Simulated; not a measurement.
Mo18NHS35 at 4 levels of theory: results, times and hardware

The system is a supercell of composition Mo18NHS35 with a charge of −1 per cell. A run at the HSE06 level (55 atoms, 1×1×1 shifted k mesh) finished in 76 s, on one NVIDIA H100 GPU and 2 threads of an AMD EPYC 7R13 (Zen 3), building on an earlier run. Every run below took under five minutes.

Cell: 55 atoms, edges of 9.367, 9.367 and 12.083 Å, angles of 90°, 90° and 120°, 16.69 Å³ per atom. Single points with forces, run with an electronic-structure code. Settings: a 1×1×1 shifted k mesh; spin-polarised; total moment held. Hardware for each run: one NVIDIA H100 GPU and 2 threads of an AMD EPYC 7R13 (Zen 3).

Method  Basis                         Gap (eV)  Largest force (eV/Å)  Net moment (μB)  Wall time  Notes
LDA     PAW (an earlier set), 420 eV  0.01      0.815                 1.00             8.3 s
PBE     PAW (an earlier set), 550 eV  0.02      0.019                 1.00             4.6 s
r²SCAN  PAW (an earlier set), 500 eV  0.03      0.293                 1.00             17 s
HSE06   PAW (an earlier set), 420 eV  0.29      0.626                 1.00             76 s       started from an earlier run; also populations, field gradients and analysis of states

No ratio to PBE is drawn for r²SCAN or HSE06, since the runs differ in settings. From LDA to HSE06 the gap goes from 0.01 to 0.29 eV. At one k point in this cell, the results of HSE06 may be off.

Each time is the wall time of a single run on a shared host, where other jobs can slow it. Other jobs may have used the GPU too. The program was a development build of December 2026, and later builds may differ in speed. With spin, its times can include a search for a lower state. Gaps lie between the cell's highest filled and lowest empty level on the k mesh. The 1×1×1 mesh is coarse, and a denser one would cost more. The results hold for the settings shown, and need not be converged.
